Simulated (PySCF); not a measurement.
# The cost of calculations on C6H6O3Si

C6H6O3Si (SMILES O=C1C=CC(O[SiH3])=CC1=O) has 16 atoms, and is taken here as neutral and with spin multiplicity 1. An NMR calculation at the PBE0/pcSseg-1 level (207 basis functions) needed 80 s in PySCF, on 1 thread of an Arm Neoverse N1. Every run below took under five minutes.

Neighbour distances include: Si–O 1.70 Å, C–O 1.21 to 1.34 Å, C–C 1.34 to 1.55 Å, Si–H 1.48 to 1.49 Å. NMR calculations, computed with PySCF 2.14.0 (with in-house routines). Settings: pcSseg-1 (207 functions); density fitting. Hardware for each run: 1 thread of an Arm Neoverse N1.

| Method | Mean C shielding (ppm) | Mean H shielding (ppm) | HOMO–LUMO gap (eV) | Wall time | Notes |
| --- | --- | --- | --- | --- | --- |
| CAM-B3LYP | 24.7 | 25.83 | 6.31 | 92 s |  |
| PBE0 | 30.5 | 25.71 | 3.76 | 80 s | also field gradients and a triplet excitation |

No cost ratio is given, since the runs differ in settings.

Times are wall-clock times, each measured once on a shared host, where other jobs can slow it. The results hold for the settings shown, and need not be converged.
